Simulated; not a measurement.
What PBE and CCSDT(Q) cost for GeHOF

GeHOF has 4 atoms, and is taken here as neutral and with spin multiplicity 3, which need not be its ground state. A run at the CCSDT(Q)/cc-pVDZ level (60 basis functions) took 9.5 s, on one NVIDIA H100 GPU and 2 threads of an AMD EPYC 7R13 (Zen 3).

Neighbour distances: Ge–F 1.74 Å, Ge–O 1.81 Å, Ge–H 1.57 Å. Single points, computed with an electronic-structure code. Settings: cc-pVDZ (60 functions); unrestricted.

Method    Energy (hartree)  Correlation energy (hartree)  Wall time  Hardware                                            Notes
PBE       −2252.07931       –                             2.7 s      1 thread, AMD EPYC 7R13 (Zen 3)
r²SCAN    −2252.48460       –                             8.0 s      1 thread, AMD EPYC 7R13 (Zen 3)
HF        −2250.19070       –                             2.2 s      1 thread, AMD EPYC 7R13 (Zen 3)
B3LYP     −2252.61238       –                             3.9 s      1 thread, AMD EPYC 7R13 (Zen 3)
PBE0      −2252.13176       –                             3.8 s      1 thread, AMD EPYC 7R13 (Zen 3)
B2PLYP    −2252.01726       –                             4.7 s      1 thread, AMD EPYC 7R13 (Zen 3)                     16 frozen orbitals
CCSD(T)   −2250.62580       −0.43510                      12 s       1 thread, AMD EPYC 7R13 (Zen 3)                     16 frozen orbitals
CCSDT(Q)  −2250.62798       −0.43726                      9.5 s      1 × NVIDIA H100 + 2 threads, AMD EPYC 7R13 (Zen 3)  16 frozen orbitals

No ratio to PBE is drawn for the higher levels, because of different hardware or searches for a lower state. CCSDT(Q) lies 2.18 millihartree below CCSD(T).

The CCSDT(Q) run was launched with:
    dft run in.yaml --threads 2 --pin off --events-out ev --progress --plain --max-ram 24576MiB --backend cuda --devices 0, --max-vram 18GiB

Times are wall-clock times, each measured once on a shared host, where other jobs can slow it. Other jobs may have used the GPU too. The program was a development build of December 2026, and later builds may differ in speed. Unless noted, its times include a search for a lower state from other starts. The results hold for the settings shown, and need not be converged.
